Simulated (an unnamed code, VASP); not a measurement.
# Co4Al4: results and run times by method

The system is a slab of composition Co4Al4. A relaxation of the atoms at the r²SCAN level (8 atoms, 14×10×1 k mesh) took 2.8 min in the unnamed code, on 4 threads of an Intel Xeon Platinum 8375C (Ice Lake).

Starting cell: 8 atoms, edges of 2.822, 3.991 and 19.987 Å, angles of 90°. Relaxation of the atoms, computed with the unnamed code. Settings: plane waves to 500 eV with PAW (an earlier set); a 14×10×1 k mesh; no spin polarisation. r²SCAN took 2.8 min on 4 threads of an Intel Xeon Platinum 8375C (Ice Lake). Result: no gap.

Another structure of this composition, at the start: 8 atoms, edges of 2.823, 2.823 and 24.879 Å, angles of 90°. Relaxation of the atoms, computed with VASP 6.6.1. Settings: plane waves to 520 eV with PAW (Al, Co); a 12×12×1 k mesh; no spin polarisation; PBEsol. Result: no gap.

A busy host probably lengthened the run of PBEsol.

The r²SCAN run was launched with `dft run input.yaml --threads 4 --pin off --max-ram 10240MiB --backend cpu --events-out ev --progress --plain --runs-dir out`.

Times are wall-clock times, each measured once on a shared host, where other jobs can slow it. The times of the unnamed code are those of a development build of December 2026. The results hold for the settings shown, and need not be converged.
